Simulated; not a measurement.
# The cost of calculations on B2Pb

B2Pb has 3 atoms, and is taken here as neutral and with spin multiplicity 3, which need not be its ground state. A run at the PBE0-D4/def2-SVPD level (72 basis functions) finished in 5.5 s, on 4 threads of an Arm Neoverse N1.

Neighbour distances: B–Pb 2.24 to 2.65 Å, B–B 1.56 Å. Single points, run with an electronic-structure code. Settings: unrestricted; core potential. Hardware for each run: 4 threads of an Arm Neoverse N1.

| Method | Basis | Energy (hartree) | Wall time | Notes |
| --- | --- | --- | --- | --- |
| LDA | def2-TZVPPD | −241.56817 | 11 s |  |
| PBE-D4 | def2-TZVPPD | −242.34736 | 24 s |  |
| r²SCAN-D4 | def2-TZVPPD | −242.44881 | 51 s |  |
| B3LYP-D4 | def2-TZVPPD | −242.46680 | 14 s |  |
| PBE0-D4 | def2-SVPD (72 functions) | −242.26117 | 5.5 s |  |
| ωB97M-V | def2-TZVPPD | −242.28496 | 51 s |  |
| B2PLYP | def2-TZVPPD | −242.10923 | 27 s | 6 frozen orbitals |

No ratio to PBE-D4/def2-TZVPPD is drawn for the higher levels, because of different settings or searches for a lower state.

The PBE0-D4/def2-SVPD run was launched with `dft run input.yaml --threads 4 --pin off --max-ram 10240MiB --backend cpu --events-out ev --progress --plain --runs-dir out`.

Each time is the wall time of a single run on a shared host, where other jobs can slow it. The program was a development build of December 2026, and later builds may differ in speed. Unless noted, its times include a search for a lower state from other starts. Results belong to these settings; their convergence is not shown here.
